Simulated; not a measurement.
Timings for CHFGeNa: r²SCAN, CCSD(T) and more

CHFGeNa has 5 atoms, and is taken here with a charge of +1 and with spin multiplicity 1. A run at the CCSD(T)/def2-TZVPP level (156 basis functions) took 1.7 min, on 1 thread of an Arm Neoverse V1.

Neighbour distances include: Ge–C 1.85 Å, Na–F 2.22 Å, Na–C 2.64 Å, C–F 1.38 Å. Single points, run with an electronic-structure code. Hardware for each run: 1 thread of an Arm Neoverse V1.

Method   Basis                       Energy (hartree)  Correlation energy (hartree)  HOMO–LUMO gap (eV)  Wall time  Notes
PBE0     def2-TZVPD (175 functions)  −2377.12811       –                             3.41                11 s       also forces
CCSD(T)  def2-TZVPP (156 functions)  −2375.75200       −0.83527                      –                   1.7 min    12 frozen orbitals

No cost ratio is given, since the runs differ in settings.

Another geometry was used too. Neighbour distances include: Ge–C 1.86 Å, Na–F 1.96 Å, Na–C 2.53 Å, C–F 1.43 Å. Single point, computed with an electronic-structure code. Settings: def2-SVP (80 functions); no search from other starts. r²SCAN-D4 took 2.8 s on 1 thread of an Arm Neoverse V1. Result: energy −2377.03987 hartree.

The CCSD(T)/def2-TZVPP run was launched with:
    dft run input.yaml --threads 1 --pin off --max-ram 2610MiB --events-out events.jsonl --progress --plain --runs-dir runs

Times are wall-clock times, each measured once on a shared host, where other jobs can slow it. The times of the program are those of a development build of December 2026. Unless noted, its times include a search for a lower state from other starts. Results belong to these settings; their convergence is not shown here.
